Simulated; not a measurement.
# Timings for CH4O2SSi: PBE and PBE0

CH4O2SSi has 9 atoms, and is taken here as neutral and with spin multiplicity 1. A geometry optimisation at the PBE0-D4/def2-SVP level (98 basis functions) finished in 13 s, on 2 threads of an AMD EPYC 9R45 (Zen 5). Every run below took under five minutes.

Neighbour distances at the start include: Si–O 1.62 to 1.68 Å, C–S 1.71 Å, C–O 1.24 Å, Si–H 1.46 to 1.51 Å. Geometry optimisation, computed with an electronic-structure code. Settings: def2-SVP (98 functions). PBE0-D4 took 13 s on 2 threads of an AMD EPYC 9R45 (Zen 5). Result: energy −877.87452 hartree, dipole 3.36 D.

Neighbour distances at the start include: Si–O 1.66 to 1.72 Å, C–S 1.63 Å, C–O 1.35 Å, Si–H 1.49 Å. Geometry optimisation, run with an electronic-structure code. Settings: def2-TZVP (191 functions). PBE-D4 took 98 s on 1 thread of an Arm Neoverse V1. Result: energy −878.29431 hartree, dipole 3.15 D.

The PBE0-D4/def2-SVP run was launched with `dft run input.yaml --threads 2 --pin off --max-ram 3072MiB --backend cpu --events-out ev --progress --plain --runs-dir out`.

Each time is the wall time of a single run on a host shared with other jobs, which makes it rough. The times of the program are those of a development build of December 2026. Unless noted, its times include a search for a lower state from other starts. The results hold for the settings shown, and need not be converged.
